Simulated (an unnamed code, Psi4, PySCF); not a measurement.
# The cost of calculations on GeHBr3

GeHBr3 (SMILES [Br][GeH]([Br])[Br]) has 5 atoms, and is taken here as neutral and with spin multiplicity 1. A run at the CCSD(T)/def2-TZVPP level (206 basis functions) finished in 55 s in the unnamed code, on 4 threads of an Arm Neoverse V2.

Neighbour distances: Ge–Br 2.29 Å, Ge–H 1.53 Å. Single points, computed with the unnamed code. Hardware for each run: 4 threads of an Arm Neoverse V2.

| Method | Basis | Energy (hartree) | Correlation energy (hartree) | HOMO–LUMO gap (eV) | Dipole (D) | Wall time | Notes |
| --- | --- | --- | --- | --- | --- | --- | --- |
| LDA | def2-TZVPP (206 functions) | −9786.37316 | – | 4.26 | – | 1.3 s |  |
| BLYP-D4 | def2-TZVPP (206 functions) | −9800.34645 | – | 4.25 | – | 2.1 s |  |
| B97M-V | def2-TZVPP (206 functions) | −9798.43008 | – | 5.11 | – | 8.5 s |  |
| r²SCAN-D4 | def2-TZVPP (206 functions) | −9800.15660 | – | 4.92 | 1.12 | 5.5 s | also forces |
| BHLYP-D4 | def2-TZVPP (206 functions) | −9800.17274 | – | 8.61 | – | 4.1 s |  |
| HSE06-D4 | def2-TZVPP (206 functions) | −9799.07398 | – | 5.79 | – | 4.5 s |  |
| PBE0-D4 | def2-TZVPP (206 functions) | −9799.05982 | – | 6.56 | – | 4.3 s |  |
| B2PLYP | def2-TZVPP (206 functions) | −9798.68811 | – | – | – | 6.0 s | 36 frozen orbitals |
| MP2 | x2c-TZVPPall (206 functions) | −9911.76189 | −0.59185 | – | – | 24 s | 56 frozen orbitals; also forces |
| RPA@PBE | def2-TZVPP (206 functions) | −9794.84702 | −1.58226 | – | – | 4.2 s | 36 frozen orbitals |
| CCSD(T) | def2-TZVPP (206 functions) | −9794.45812 | −1.11794 | – | – | 55 s | 36 frozen orbitals |

With matching settings and hardware, B2PLYP/def2-TZVPP took about 2.9 times as long as BLYP-D4/def2-TZVPP, RPA@PBE/def2-TZVPP about 2.0 times and CCSD(T)/def2-TZVPP about 26 times. No ratio to BLYP-D4/def2-TZVPP is drawn for r²SCAN-D4/def2-TZVPP or MP2/x2c-TZVPPall, since the runs differ in settings.

Another geometry was used too. Neighbour distances: Ge–Br 2.28 to 2.29 Å, Ge–H 1.53 Å. Single points, run with PySCF 2.14.0. Settings: def2-TZVPP (206 functions); density fitting. Each one ran with 2 threads of an Intel Xeon Platinum 8488C (Sapphire Rapids).

| Method | Energy (hartree) | Correlation energy (hartree) | HOMO–LUMO gap (eV) | Dipole (D) | Notes |
| --- | --- | --- | --- | --- | --- |
| PBE-D4 | −9798.73738 | – | 4.38 | 1.05 |  |
| r²SCAN-D4 | −9800.15624 | – | 4.92 | 1.12 |  |
| PBE0-D4 | −9799.05998 | – | 6.56 | 1.13 |  |
| B2PLYP | −9798.58283 | – | – | – | 51 frozen orbitals |
| MP2 | −9794.06581 | −0.72581 | – | – | 51 frozen orbitals |
| CCSD(T) | −9794.13786 | −0.79786 | – | – | 51 frozen orbitals |

MP2 gives 91 % of the correlation energy of CCSD(T).

Neighbour distances: Ge–Br 2.28 to 2.29 Å, Ge–H 1.53 Å. Single points, computed with Psi4 1.11. Settings: density fitting. Each one ran with 2 threads of an Intel Xeon at 2.5 GHz (Skylake/Cascade Lake).

| Method | Basis | Energy (hartree) | Correlation energy (hartree) | HOMO–LUMO gap (eV) | Dipole (D) | Notes |
| --- | --- | --- | --- | --- | --- | --- |
| PBE-D4 | def2-TZVPP (206 functions) | −9798.73738 | – | 4.38 | 1.05 |  |
| r²SCAN-D4 | def2-TZVPP (206 functions) | −9800.15686 | – | 4.92 | 1.12 |  |
| ωB97M-V | def2-TZVPP (206 functions) | −9799.66053 | – | 10.69 | 1.16 |  |
| MP2 | def2-QZVPP (386 functions) | −9795.81409 | −2.28449 | – | – | 36 frozen orbitals; density fitting for correlation |

No ratio to PBE-D4/def2-TZVPP is drawn for r²SCAN-D4/def2-TZVPP, ωB97M-V/def2-TZVPP or MP2/def2-QZVPP, since the runs differ in settings.

The CCSD(T)/def2-TZVPP (unnamed code) run was launched with `dft run in.yaml --threads 4 --pin off --events-out ev --progress --plain --max-ram 10444MiB`.

Times are wall-clock times, each measured once on a shared host, where other jobs can slow it. The times of the unnamed code are those of a development build of December 2026. Unless noted, its times include a search for a lower state from other starts. The results hold for the settings shown, and need not be converged.
